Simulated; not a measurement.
# The cost of calculations on C5H6N2

C5H6N2 has 13 atoms, and is taken here with a charge of +1 and with spin multiplicity 2. A run at the CCSD(T)/def2-TZVPP level (301 basis functions) finished in 43 s, on one NVIDIA H100 GPU and 2 threads of an AMD EPYC 7R13 (Zen 3). Every run below took under a minute.

Neighbour distances: C–N 1.15 Å, C–C 1.47 to 1.54 Å, C–H 1.09 Å. Single points, run with an electronic-structure code. Settings: unrestricted. Each one ran with one NVIDIA H100 GPU and 2 threads of an AMD EPYC 7R13 (Zen 3).

| Method | Basis | Energy (hartree) | Correlation energy (hartree) | Wall time | Notes |
| --- | --- | --- | --- | --- | --- |
| PBE-D4 | def2-TZVPP (301 functions) | −302.92796 | – | 10 s |  |
| r²SCAN-D4 | def2-TZVPP (301 functions) | −303.12098 | – | 13 s |  |
| B3LYP-D4 | def2-TZVPP (301 functions) | −303.31241 | – | 7.5 s |  |
| PBE0-D4 | def2-TZVPP (301 functions) | −302.92948 | – | 4.2 s |  |
| ωB97M-V | def2-TZVPP (301 functions) | −303.16718 | – | 19 s |  |
| B2PLYP | def2-TZVPP (301 functions) | −303.03383 | – | 8.1 s | 7 frozen orbitals |
| MP2 | def2-QZVPP (579 functions) | −302.61540 | −1.18854 | 48 s | 7 frozen orbitals |
| CCSD(T) | def2-TZVPP (301 functions) | −302.63835 | −1.22428 | 43 s | 7 frozen orbitals |

No ratio to PBE-D4/def2-TZVPP is drawn for the higher levels, because of different settings or searches for a lower state. The T1 diagnostic reaches 0.053, so coupled cluster is less dependable here than usual.

The CCSD(T)/def2-TZVPP run was launched with `dft run in.yaml --threads 2 --pin off --events-out ev --progress --plain --max-ram 20480MiB --backend cuda --devices 0, --max-vram 18GiB`.

Times are wall-clock times, each measured once on a shared host, where other jobs can slow it. Other jobs may have used the GPU too. The times of the program are those of a development build of December 2026. Unless noted, its times include a search for a lower state from other starts. The results hold for the settings shown, and need not be converged.
